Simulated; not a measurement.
# What r²SCAN and CCSD(T) cost for C5H7NSe

C5H7NSe (SMILES CNc1cc[se]c1) has 14 atoms, and is taken here as neutral and with spin multiplicity 1. A run at the CCSD(T)/def2-SVP level (151 basis functions) finished in 53 s, on 4 threads of an Arm Neoverse V1. Every run below took under a minute.

Neighbour distances include: C–Se 1.87 Å, C–N 1.39 to 1.45 Å, C–C 1.37 to 1.45 Å, N–H 1.01 Å. Single points, run with an electronic-structure code. Each one ran with 4 threads of an Arm Neoverse V1.

| Method | Basis | Energy (hartree) | Correlation energy (hartree) | Wall time | Notes |
| --- | --- | --- | --- | --- | --- |
| MP2 | def2-TZVPP (332 functions) | −2649.05493 | −1.29731 | 13 s | 15 frozen orbitals |
| CCSD(T) | def2-SVP (151 functions) | −2648.34275 | −1.15864 | 53 s | 15 frozen orbitals |

No ratio is drawn from the two times, since the runs differ in settings.

Another geometry was used too. Neighbour distances include: C–Se 1.85 to 1.86 Å, C–N 1.38 to 1.44 Å, C–C 1.35 to 1.43 Å, N–H 1.01 Å. Single point, run with an electronic-structure code. Settings: def2-SVP (151 functions); no search from other starts. r²SCAN-D4 took 2.5 s on 4 threads of an Arm Neoverse V1. Result: energy −2650.39607 hartree.

The CCSD(T)/def2-SVP run was launched with `dft run input.yaml --threads 4 --pin off --max-ram 7830MiB --events-out events.jsonl --progress --plain --runs-dir runs`.

Times are wall-clock times, each measured once on a shared host, where other jobs can slow it. The times of the program are those of a development build of December 2026. Unless noted, its times include a search for a lower state from other starts. The results hold for the settings shown, and need not be converged.
